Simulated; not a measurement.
# What r²SCAN and PBE0 cost for C4H9GeNS

C4H9GeNS (SMILES C[CH2][GeH]([SH])[CH2]C#N) has 16 atoms, and is taken here as neutral and with spin multiplicity 3, which need not be its ground state. A run at the PBE0/def2-SVPD level (237 basis functions) needed 87 s, on 4 threads of an Arm Neoverse V1. Every run below took under five minutes.

Neighbour distances include: Ge–S 2.23 Å, Ge–C 1.95 to 1.99 Å, C–N 1.16 Å, C–C 1.44 to 1.52 Å. Single point, run with an electronic-structure code. Settings: def2-SVPD (237 functions); unrestricted. PBE0 took 87 s on 4 threads of an Arm Neoverse V1. Result: energy −2686.42718 hartree.

Another geometry was used too. Neighbour distances include: Ge–S 2.23 Å, Ge–C 2.00 to 2.03 Å, C–N 1.14 Å, C–C 1.43 to 1.52 Å. Single point, computed with an electronic-structure code. Settings: def2-SVP (165 functions); unrestricted; no search from other starts. r²SCAN-D4 took 6.9 s on 4 threads of an Arm Neoverse V1. Result: energy −2686.90277 hartree.

The PBE0/def2-SVPD run was launched with `dft run input.yaml --threads 4 --pin off --max-ram 7830MiB --events-out events.jsonl --progress --plain --runs-dir runs`.

Each time is the wall time of a single run on a host shared with other jobs, which makes it rough. The times of the program are those of a development build of December 2026. Unless noted, its times include a search for a lower state from other starts. Results belong to these settings; their convergence is not shown here.
